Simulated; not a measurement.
# CH3Cl2FOSW: results and run times by method

CH3Cl2FOSW has 10 atoms, and is taken here with a charge of +1 and with spin multiplicity 2. A run at the CCSD(T)/def2-TZVPP level (317 basis functions) took 2.5 min, on one NVIDIA H100 GPU and 2 threads of an AMD EPYC 7R13 (Zen 3).

Neighbour distances include: W–Cl 2.29 to 2.31 Å, W–S 2.10 Å, W–F 1.87 Å, W–O 1.84 Å. Single points, run with an electronic-structure code. Settings: unrestricted; core potential. Each one ran with one NVIDIA H100 GPU and 2 threads of an AMD EPYC 7R13 (Zen 3).

| Method | Basis | Energy (hartree) | Correlation energy (hartree) | Wall time | Notes |
| --- | --- | --- | --- | --- | --- |
| PBE-D4 | def2-TZVPP (317 functions) | −1599.99206 | – | 31 s |  |
| r²SCAN-D4 | def2-TZVPP (317 functions) | −1600.55299 | – | 27 s |  |
| B3LYP-D4 | def2-TZVPP (317 functions) | −1600.76554 | – | 18 s |  |
| PBE0-D4 | def2-TZVPP (317 functions) | −1600.00814 | – | 24 s |  |
| ωB97M-V | def2-TZVPP (317 functions) | −1600.43223 | – | 27 s |  |
| B2PLYP | def2-TZVPP (317 functions) | −1600.04098 | – | 20 s | 18 frozen orbitals |
| MP2 | def2-QZVPP (552 functions) | −1598.69664 | −1.84315 | 31 s | 18 frozen orbitals |
| CCSD(T) | def2-TZVPP (317 functions) | −1598.59728 | −1.79253 | 2.5 min | 18 frozen orbitals |

No ratio to PBE-D4/def2-TZVPP is drawn for the higher levels, because of different settings or searches for a lower state. ⟨S²⟩ of the unrestricted determinant reaches 1.03, against 0.75 for a pure spin state.

The CCSD(T)/def2-TZVPP run was launched with `dft run in.yaml --threads 2 --pin off --events-out ev --progress --plain --max-ram 32768MiB --backend cuda --devices 0, --max-vram 18GiB`.

Each time is the wall time of a single run on a shared host, where other jobs can slow it. Other jobs may have used the GPU too. The program was a development build of December 2026, and later builds may differ in speed. Unless noted, its times include a search for a lower state from other starts. Results belong to these settings; their convergence is not shown here.
